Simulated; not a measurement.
The cost of calculations on C64H34

C64H34 (SMILES C#Cc1ccc(C#Cc2ccc(C#Cc3ccc(C#Cc4ccc(C#Cc5ccc(C#Cc6ccc(C#Cc7ccc(C#Cc8ccccc8)cc7)cc6)cc5)cc4)cc3)cc2)cc1) has 98 atoms, and is taken here as neutral and with spin multiplicity 3, which need not be its ground state. A run at the PBE0-D4/def2-TZVP level (2188 basis functions) took 94 s, on one NVIDIA H100 GPU and 11 threads of an AMD EPYC 7R13 (Zen 3). Every run below took under five minutes.

Neighbour distances: C–C 1.23 to 1.43 Å, C–H 1.08 to 1.10 Å. Single points, computed with an electronic-structure code. Settings: def2-TZVP (2188 functions); unrestricted; no search from other starts; density fitting. Each one ran with one NVIDIA H100 GPU and 11 threads of an AMD EPYC 7R13 (Zen 3).

Method   Energy (hartree)  Wall time  Notes
PBE-D4   −2456.67947       33 s       started from an earlier run
PBE0-D4  −2456.78644       94 s

No cost ratio is given, since the runs differ in settings.

The PBE0-D4 run was launched with:
    dft run in.yaml --threads 11 --pin off --events-out ev --progress --plain --max-ram 174080MiB --backend cuda --devices 0, --max-vram 75GiB

Each time is the wall time of a single run on a host shared with other jobs, which makes it rough. The program was a development build of December 2026, and later builds may differ in speed. The results hold for the settings shown, and need not be converged.
